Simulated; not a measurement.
# BH2SeSF: results and run times by method

BH2SeSF (SMILES F[BH-]1S[SeH+]1) has 6 atoms, and is taken here as neutral and with spin multiplicity 1. A run at the r²SCAN-D4/def2-SVP level (88 basis functions) needed 5.8 s, on 2 threads of an Intel Xeon at 2.5 GHz (Skylake/Cascade Lake). Every run below took under ten seconds.

Neighbour distances include: Se–S 2.17 Å, B–Se 2.27 Å, B–S 1.86 Å, B–F 1.33 Å. Single points, computed with an electronic-structure code. Each one ran with 2 threads of an Intel Xeon at 2.5 GHz (Skylake/Cascade Lake).

| Method | Basis | Energy (hartree) | Wall time | Notes |
| --- | --- | --- | --- | --- |
| r²SCAN-D4 | def2-SVP (88 functions) | −2925.10142 | 5.8 s | no search from other starts |
| HF | STO-3G (39 functions) | −2890.36686 | 1.1 s |  |

No ratio is drawn from the two times, since the runs differ in settings.

The r²SCAN-D4/def2-SVP run was launched with `dft run input.yaml --threads 2 --pin off --max-ram 4350MiB --events-out events.jsonl --progress --plain --runs-dir runs`.

Each time is the wall time of a single run on a shared host, where other jobs can slow it. The program was a development build of December 2026, and later builds may differ in speed. Unless noted, its times include a search for a lower state from other starts. The results hold for the settings shown, and need not be converged.
